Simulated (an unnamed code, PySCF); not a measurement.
# C6H6N2Si: results and run times by method

C6H6N2Si (SMILES C#Cc1cnncc1[SiH3]) has 15 atoms, and is taken here as neutral and with spin multiplicity 1. A run at the CCSD(T)/def2-SVP level (160 basis functions) finished in 15 s in the unnamed code, on 4 threads of an AMD EPYC 9R45 (Zen 5).

Neighbour distances include: Si–C 1.90 Å, N–N 1.33 Å, C–N 1.34 Å, C–C 1.23 to 1.43 Å. Single points, run with the unnamed code. Hardware for each run: 4 threads of an AMD EPYC 9R45 (Zen 5).
- MP2 (def2-TZVPP, 374 functions; 13 frozen orbitals): 5.4 s; energy −629.98345 hartree, correlation energy −1.44330 hartree
- CCSD(T) (def2-SVP, 160 functions; 13 frozen orbitals): 15 s; energy −629.34886 hartree, correlation energy −1.29122 hartree

No ratio is drawn from the two times, since the runs differ in settings.

Another geometry was used too. Neighbour distances include: Si–C 1.89 Å, N–N 1.30 Å, C–N 1.31 to 1.32 Å, C–C 1.20 to 1.41 Å. NMR calculation, computed with PySCF 2.14.0 (with in-house routines). Settings: pcSseg-1 (190 functions); density fitting; continuum solvent, acetonitrile; B3LYP. Result: mean C shielding 51.2 ppm, mean H shielding 25.72 ppm, HOMO–LUMO gap 4.46 eV.

Neighbour distances include: Si–C 1.89 Å, N–N 1.30 Å, C–N 1.31 to 1.32 Å, C–C 1.20 to 1.41 Å. Single point, run with the unnamed code. Settings: def2-SVP (160 functions); no search from other starts. r²SCAN-D4 took 0.78 s on 4 threads of an AMD EPYC 9R45 (Zen 5). Result: energy −630.55526 hartree.

The CCSD(T)/def2-SVP run was launched with `dft run input.yaml --threads 4 --pin off --max-ram 7830MiB --events-out events.jsonl --progress --plain --runs-dir runs`.

Times are wall-clock times, each measured once on a shared host, where other jobs can slow it. The unnamed code was a development build of December 2026, and later builds may differ in speed. Unless noted, its times include a search for a lower state from other starts. The results hold for the settings shown, and need not be converged.
